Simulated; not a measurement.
What PBEsol and HSE06 cost for Ba7Ti8CuO24

The system is a supercell of composition Ba7Ti8CuO24 with a charge of −1 per cell. A run at the HSE06 level (40 atoms, 1×1×1 shifted k mesh) needed 1.9 min, on 7 threads of an Arm Neoverse V2. Every run below took under five minutes.

Starting cell: 40 atoms, edges of 7.940 Å, angles of 90°, 12.52 Å³ per atom. Relaxation of the atoms, run with an electronic-structure code. Further output: populations. Settings: plane waves to 420 eV with PAW; a 1×1×1 shifted k mesh; no spin polarisation; symmetry off. PBEsol took 61 s on 7 threads of an Arm Neoverse V2. Result: gap 1.15 eV.

Cell: 40 atoms, edges of 7.940 Å, angles of 90°, 12.52 Å³ per atom. Its atoms' positions may differ from those above. Single point with forces, populations and analysis of states, computed with an electronic-structure code. Settings: plane waves to 420 eV with PAW; a 1×1×1 shifted k mesh; no spin polarisation; symmetry off. HSE06 took 1.9 min on 7 threads of an Arm Neoverse V2. Result: gap 2.67 eV, largest force 0.552 eV/Å.

The forces show that the atoms are well away from equilibrium.

The HSE06 run was launched with:
    dft run in.yaml --threads 7 --pin off --max-ram 13300MiB --runs-dir r --events-out ev --progress --plain

Each time is the wall time of a single run on a shared host, where other jobs can slow it. The times of the program are those of a development build of December 2026. Gaps lie between the cell's highest filled and lowest empty level on the k mesh. The 1×1×1 mesh is coarse, and a denser one would cost more. The results hold for the settings shown, and need not be converged.
